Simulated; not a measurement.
# What PBEsol and HSE06 cost for Ga31GeSb32

The system is a supercell of composition Ga31GeSb32. A run at the HSE06 level (64 atoms, 1×1×1 shifted k mesh) needed 2.9 min, on one NVIDIA GB300 GPU and 8 threads of an Arm Neoverse V2. Every run below took under five minutes.

Cell: 64 atoms, edges of 12.227 Å, angles of 90°, 28.56 Å³ per atom. Single point with forces, populations and analysis of states, computed with an electronic-structure code. Settings: plane waves to 420 eV with PAW; a 1×1×1 shifted k mesh; spin-polarised; symmetry off. HSE06 took 2.9 min on one NVIDIA GB300 GPU and 8 threads of an Arm Neoverse V2. Result: largest force 0.065 eV/Å.

At one k point in this cell, the results of HSE06 may be off.

Starting cell: 64 atoms, edges of 12.227 Å, angles of 90°, 28.56 Å³ per atom. Its atoms' positions may differ from those above. Relaxation of the atoms, computed with an electronic-structure code. Further output: populations. Settings: plane waves to 420 eV with PAW; a 1×1×1 shifted k mesh; spin-polarised; symmetry off. PBEsol took 15 s on one NVIDIA GB300 GPU and 8 threads of an Arm Neoverse V2. Result: gap 0.05 eV, net moment 0.82 μB.

The HSE06 run was launched with `dft run in.yaml --threads 8 --pin off --max-ram 118750MiB --runs-dir r --events-out ev --progress --plain --backend cuda --devices 0,`.

Times are wall-clock times, each measured once on a host shared with other jobs, which makes it rough. Other jobs may have used the GPU too. The program was a development build of December 2026, and later builds may differ in speed. With spin, its times can include a search for a lower state. Gaps lie between the cell's highest filled and lowest empty level on the k mesh. Results belong to these settings; their convergence is not shown here.
